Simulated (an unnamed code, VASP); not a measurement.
# What r²SCAN cost for Hg2AsP3

The system is a crystal of composition Hg2AsP3. A relaxation of cell and atoms at the r²SCAN+rVV10 level (6 atoms, 6×6×6 k mesh) finished in 98 min in VASP, with 1 MPI rank on an Intel Xeon.

Starting cell: 6 atoms, space group R-3m, edges of 5.557 Å, angles of 56°, 18.34 Å³ per atom. Relaxation of cell and atoms, computed with VASP 6.6.1. Settings: plane waves to 550 eV with PAW (As, Hg, P); a 6×6×6 k mesh; no spin polarisation. r²SCAN+rVV10 took 98 min with 1 MPI rank on an Intel Xeon. Result: relaxed volume 19.04 Å³/atom, no gap.

The time of r²SCAN+rVV10 includes a first relaxation with PBE, which took 11 min.

Starting cell: 6 atoms, space group P1, edges of 5.464, 5.495 and 5.548 Å, angles of 56.1°, 56.3° and 57.1°, 18.03 Å³ per atom. Relaxation of cell and atoms, run with the unnamed code. Settings: plane waves to 420 eV with PAW; a 4×4×4 k mesh; no spin polarisation; PBEsol. Result: relaxed volume 20.44 Å³/atom, no gap.

Each step of the r²SCAN+rVV10 run was launched with `mpirun -np 1 vasp_std > vasp.out`.

Times are wall-clock times, each measured once on a host shared with other jobs, which makes it rough. The results hold for the settings shown, and need not be converged.
